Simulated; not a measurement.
# SnSi23O48: results and run times by method

The system is a supercell of composition SnSi23O48 with a charge of +1 per cell. A run at the r²SCAN level (72 atoms, 1×1×1 k mesh) took 12 s, on 8 threads of an Intel Xeon 6975P-C (Granite Rapids). Every run below took under a minute.

Cell: 72 atoms, edges of 10.042, 10.042 and 11.019 Å, angles of 90°, 90° and 120°, 13.36 Å³ per atom. Single points with forces, run with an electronic-structure code. Settings: spin-polarised; total moment held. Hardware for each run: 8 threads of an Intel Xeon 6975P-C (Granite Rapids).
- PBE (plane waves to 420 eV with PAW (an earlier set); 2×2×2 shifted mesh; started from an earlier run; also populations, field gradients and analysis of states): 49 s; gap 0.02 eV, largest force 0.151 eV/Å, net moment 1.00 μB
- r²SCAN (plane waves to 500 eV with PAW (an earlier set); 1×1×1 mesh): 12 s; gap 0.06 eV, largest force 0.397 eV/Å, net moment 1.00 μB

No cost ratio is given, since the runs differ in settings.

The r²SCAN run was launched with `dft run input.yaml --threads 8 --pin off --max-ram 19783MiB --backend cpu --events-out ev --progress --plain --runs-dir out`.

Times are wall-clock times, each measured once on a shared host, where other jobs can slow it. The times of the program are those of a development build of December 2026. With spin, its times can include a search for a lower state. Gaps lie between the cell's highest filled and lowest empty level on the k mesh. The 1×1×1 mesh is coarse, and a denser one would cost more. Results belong to these settings; their convergence is not shown here.
